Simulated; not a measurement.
# Sc11Ir4 at 2 levels of theory: results, times and hardware

The system is a periodic cell of composition Sc11Ir4. A relaxation of cell and atoms at the r²SCAN level (30 atoms, 4×4×4 k mesh) took 1.9 min, on 4 threads of an Intel Xeon 6975P-C (Granite Rapids).

Starting cell: 30 atoms, space group Fm-3m, edges of 9.454 Å, angles of 60°, 19.92 Å³ per atom. Relaxations of cell and atoms, run with an electronic-structure code. Settings: no spin polarisation.

| Method | Basis | k mesh | Relaxed volume (Å³/atom) | Gap (eV) | Wall time | Hardware |
| --- | --- | --- | --- | --- | --- | --- |
| PBE | PAW, 420 eV | 6×6×6 | 20.01 | none | 5.4 min | 4 threads, Intel Xeon Platinum 8259CL (Cascade Lake) |
| r²SCAN | PAW, 500 eV | 4×4×4 | 19.83 | none | 1.9 min | 4 threads, Intel Xeon 6975P-C (Granite Rapids) |

No ratio is drawn from the two times, since the runs differ in hardware and settings.

The r²SCAN run was launched with `dft run input.yaml --threads 4 --pin off --max-ram 8192MiB --backend cpu --events-out ev --progress --plain --runs-dir out`.

Times are wall-clock times, each measured once on a shared host, where other jobs can slow it. The program was a development build of December 2026, and later builds may differ in speed. The results hold for the settings shown, and need not be converged.
